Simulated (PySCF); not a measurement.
# Timings for C3H11B2N: OLYP and PBE0

C3H11B2N (SMILES BCBN(C)C) has 17 atoms, and is taken here as neutral and with spin multiplicity 1. An NMR calculation at the PBE0/pcSseg-1 level (157 basis functions) took 16 s in PySCF, on 1 thread of an Arm Neoverse V2. Every run below took under a minute.

Neighbour distances include: C–N 1.45 Å, B–N 1.38 Å, B–C 1.55 to 1.61 Å, C–H 1.08 to 1.10 Å. NMR calculations with field gradients, computed with PySCF 2.14.0 (with in-house routines). Settings: density fitting. Hardware for each run: 1 thread of an Arm Neoverse V2.
- OLYP (3-21G, 76 functions; also a triplet excitation): 7.9 s; mean C shielding 165.7 ppm, mean H shielding 28.92 ppm, HOMO–LUMO gap 4.32 eV
- PBE0 (pcSseg-1, 157 functions): 16 s; mean C shielding 143.3 ppm, mean H shielding 27.73 ppm, HOMO–LUMO gap 6.27 eV

No ratio is drawn from the two times, since the runs differ in settings.

Times are wall-clock times, each measured once on a shared host, where other jobs can slow it. The results hold for the settings shown, and need not be converged.
